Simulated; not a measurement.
# Mo3Ga at 3 levels of theory: results, times and hardware

The system is a crystal of composition Mo3Ga. A relaxation of cell and atoms at the r²SCAN level (8 atoms, 8×8×8 k mesh) finished in 81 s, on 2 threads of an Arm Neoverse V2.

Starting cell: 8 atoms, space group Pm-3n, edges of 4.945 Å, angles of 90°, 15.11 Å³ per atom. Relaxations of cell and atoms, computed with an electronic-structure code. Settings: no spin polarisation.

| Method | Basis | k mesh | Relaxed volume (Å³/atom) | Gap (eV) | Wall time | Hardware | Notes |
| --- | --- | --- | --- | --- | --- | --- | --- |
| LDA | PAW, 420 eV | 4×4×4 | 14.57 | none | 27 s | 1 thread, Arm Neoverse V1 |  |
| PBEsol | PAW, 420 eV | 10×10×10 | 14.81 | none | 47 s | 2 threads, Intel Xeon 6975P-C (Granite Rapids) | also fields on a grid |
| r²SCAN | PAW, 500 eV | 8×8×8 | 15.06 | none | 81 s | 2 threads, Arm Neoverse V2 |  |

No ratio to LDA is drawn for r²SCAN, since the runs differ in hardware and settings.

The r²SCAN run was launched with `dft run input.yaml --threads 2 --pin off --max-ram 5120MiB --backend cpu --events-out ev --progress --plain --runs-dir out`.

Times are wall-clock times, each measured once on a host shared with other jobs, which makes it rough. The times of the program are those of a development build of December 2026. Results belong to these settings; their convergence is not shown here.
